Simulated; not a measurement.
# How long does r²SCAN take for Hf7GeO16?

The system is a periodic cell of composition Hf7GeO16. A relaxation of cell and atoms at the r²SCAN level (24 atoms, 2×4×4 k mesh) took 2.0 min, on 8 threads of an Intel Xeon 6975P-C (Granite Rapids). Every run below took under five minutes.

Starting cell: 24 atoms, space group P222, edges of 10.064, 5.032 and 5.172 Å, angles of 90°, 10.91 Å³ per atom. Relaxations of cell and atoms, run with an electronic-structure code. Settings: a 2×4×4 k mesh; no spin polarisation.
- PBE (plane waves to 420 eV with PAW (an earlier set)): 2.6 min on 8 threads of an Intel Xeon Platinum 8259CL (Cascade Lake); relaxed volume 11.19 Å³/atom, gap 4.65 eV
- PBEsol (plane waves to 420 eV with PAW (an earlier set)): 2.1 min on 8 threads of an Intel Xeon Platinum 8259CL (Cascade Lake); relaxed volume 10.79 Å³/atom, gap 4.47 eV
- r²SCAN (plane waves to 500 eV with PAW (an earlier set)): 2.0 min on 8 threads of an Intel Xeon 6975P-C (Granite Rapids); relaxed volume 10.91 Å³/atom, gap 5.19 eV

No ratio to PBE is drawn for r²SCAN, since the runs differ in hardware and settings.

The r²SCAN run was launched with `dft run input.yaml --threads 8 --pin off --max-ram 24576MiB --backend cpu --events-out ev --progress --plain --runs-dir out`.

Each time is the wall time of a single run on a shared host, where other jobs can slow it. The times of the program are those of a development build of December 2026. Gaps are read on the k mesh, which can miss the band edges. Results belong to these settings; their convergence is not shown here.
